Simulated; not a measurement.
# What PBEsol and r²SCAN cost for Ta35CN60

The system is a supercell of composition Ta35CN60 with a charge of +1 per cell. A run at the r²SCAN level (96 atoms, 1×1×1 k mesh) finished in 57 s, on 8 threads of an Arm Neoverse V2.

Cell: 96 atoms, edges of 11.632, 10.924 and 10.235 Å, angles of 90°, 90° and 110.8°, 12.67 Å³ per atom. Single points with forces, computed with an electronic-structure code. Settings: spin-polarised; total moment held. Each run used 8 threads of an Arm Neoverse V2.

| Method | Basis | k mesh | Gap (eV) | Largest force (eV/Å) | Net moment (μB) | Wall time | Notes |
| --- | --- | --- | --- | --- | --- | --- | --- |
| PBEsol | PAW (an earlier set), 420 eV | 2×2×2 shifted | none | 0.396 | 2.00 | 5.0 min | started from an earlier run; also populations, field gradients and analysis of states |
| r²SCAN | PAW (an earlier set), 500 eV | 1×1×1 | 0.04 | 0.243 | 2.00 | 57 s |  |

No cost ratio is given, since the runs differ in settings.

The r²SCAN run was launched with `dft run input.yaml --threads 8 --pin off --max-ram 19783MiB --backend cpu --events-out ev --progress --plain --runs-dir out`.

Times are wall-clock times, each measured once on a host shared with other jobs, which makes it rough. The program was a development build of December 2026, and later builds may differ in speed. With spin, its times can include a search for a lower state. Gaps lie between the cell's highest filled and lowest empty level on the k mesh. Results belong to these settings; their convergence is not shown here.
